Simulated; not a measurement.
The cost of calculations on GeSiH3O4Cl3

GeSiH3O4Cl3 has 12 atoms, and is taken here as neutral and with spin multiplicity 1. A run at the CCSD(T)/def2-TZVPP level finished in 17 s, on one NVIDIA H100 GPU and 2 threads of an AMD EPYC 7R13 (Zen 3). Every run below took under a minute.

Neighbour distances: Ge–Cl 2.13 Å, Ge–O 1.74 Å, Si–O 1.64 to 1.66 Å, O–H 0.96 Å. Single points, computed with an electronic-structure code. Settings: def2-TZVPP.

Method     Energy (hartree)  Dipole (D)  Wall time  Hardware                                            Notes
LDA        −4039.48950       2.07        4.5 s      8 threads, AMD EPYC 7R43 (Zen 3)                    also forces
PBE-D4     −4049.05497       2.06        5.9 s      8 threads, AMD EPYC 7R43 (Zen 3)                    also forces
B97M-V     −4049.47758       2.07        17 s       8 threads, AMD EPYC 7R43 (Zen 3)                    also forces
r²SCAN-D4  −4050.12906       2.10        10 s       8 threads, AMD EPYC 7R43 (Zen 3)                    also forces
B3LYP-D4   −4050.51082       2.02        17 s       8 threads, AMD EPYC 7R43 (Zen 3)                    also forces
PBE0-D4    −4049.24428       2.04        20 s       8 threads, AMD EPYC 7R43 (Zen 3)                    also forces
ωB97M-V    −4050.11869       2.00        32 s       8 threads, AMD EPYC 7R43 (Zen 3)                    also forces
B2PLYP     −4049.32887       –           18 s       8 threads, AMD EPYC 7R43 (Zen 3)
MP2        −4046.46641       –           12 s       8 threads, AMD EPYC 7R43 (Zen 3)
CCSD(T)    −4046.58628       –           17 s       1 × NVIDIA H100 + 2 threads, AMD EPYC 7R13 (Zen 3)

At the same numerical settings on the same kind of machine, r²SCAN-D4 took about 1.7 times as long as PBE-D4, and ωB97M-V about 5.5 times. No ratio to PBE-D4 is drawn for B2PLYP, MP2 or CCSD(T), since the runs differ in hardware or settings.

The MP2 run was launched with:
    dft run input.yaml --threads 8 --pin off --max-ram 18432MiB --backend cpu --events-out ev --progress --plain --runs-dir out

Each time is the wall time of a single run on a host shared with other jobs, which makes it rough. Other jobs may have used the GPU too. The times of the program are those of a development build of December 2026. Unless noted, its times include a search for a lower state from other starts. The results hold for the settings shown, and need not be converged.
